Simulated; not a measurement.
# How long does PBE0 take for CH5LiOSi?

CH5LiOSi (SMILES [Li][O][SiH2]C) has 9 atoms, and is taken here as neutral and with spin multiplicity 3, which need not be its ground state. A run at the PBE0/def2-TZVPD level (182 basis functions) took 2.1 min, on 1 thread of an Arm Neoverse N1. Every run below took under five minutes.

Neighbour distances include: Si–O 1.63 Å, Si–C 1.89 Å, Li–O 1.61 Å, Si–H 1.51 Å. Single point, run with an electronic-structure code. Settings: def2-TZVPD (182 functions); unrestricted. PBE0 took 2.1 min on 1 thread of an Arm Neoverse N1. Result: energy −413.05917 hartree.

Another geometry was used too. Neighbour distances include: Si–O 1.59 Å, Si–C 1.90 Å, Li–O 1.60 Å, Si–H 1.48 Å. Single point, computed with an electronic-structure code. Settings: def2-SVP (80 functions); unrestricted; no search from other starts. r²SCAN-D4 took 19 s on 1 thread of an Arm Neoverse N1. Result: energy −412.99062 hartree.

The PBE0/def2-TZVPD run was launched with `dft run input.yaml --threads 1 --pin off --max-ram 2610MiB --events-out events.jsonl --progress --plain --runs-dir runs`.

Times are wall-clock times, each measured once on a shared host, where other jobs can slow it. The times of the program are those of a development build of December 2026. Unless noted, its times include a search for a lower state from other starts. The results hold for the settings shown, and need not be converged.
